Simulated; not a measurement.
C4H2F at 4 levels of theory: results, times and hardware

C4H2F (SMILES C=C=C=[C+]F) has 7 atoms, and is taken here with a charge of +1 and with spin multiplicity 1. A run at the MP2/def2-TZVPP level (183 basis functions) took 14 s, on 1 thread of an Intel Xeon at 2.5 GHz (Skylake/Cascade Lake).

Neighbour distances: C–F 1.23 Å, C–C 1.22 to 1.32 Å, C–H 1.10 Å. Single points, run with an electronic-structure code. Hardware for each run: 1 thread of an Intel Xeon at 2.5 GHz (Skylake/Cascade Lake).

Method   Basis                       Energy (hartree)  Correlation energy (hartree)  HOMO–LUMO gap (eV)  Wall time  Notes
PBE0     def2-TZVPD (206 functions)  −252.81185        –                             4.10                19 s       also forces
MP2      def2-TZVPP (183 functions)  −252.53834        −0.81597                      –                   14 s       5 frozen orbitals
CCSD(T)  def2-SVP (80 functions)     −252.13859        −0.71679                      –                   14 s       5 frozen orbitals

No ratio to PBE0/def2-TZVPD is drawn for MP2/def2-TZVPP or CCSD(T)/def2-SVP, since the runs differ in settings.

Another geometry was used too. Neighbour distances: C–F 1.23 Å, C–C 1.22 to 1.32 Å, C–H 1.09 Å. Single point, computed with an electronic-structure code. Settings: def2-SVP (80 functions); no search from other starts. r²SCAN-D4 took 3.3 s on 1 thread of an Intel Xeon at 2.5 GHz (Skylake/Cascade Lake). Result: energy −252.66976 hartree.

The MP2/def2-TZVPP run was launched with:
    dft run input.yaml --threads 1 --pin off --max-ram 2610MiB --events-out events.jsonl --progress --plain --runs-dir runs

Each time is the wall time of a single run on a host shared with other jobs, which makes it rough. The program was a development build of December 2026, and later builds may differ in speed. Unless noted, its times include a search for a lower state from other starts. Results belong to these settings; their convergence is not shown here.
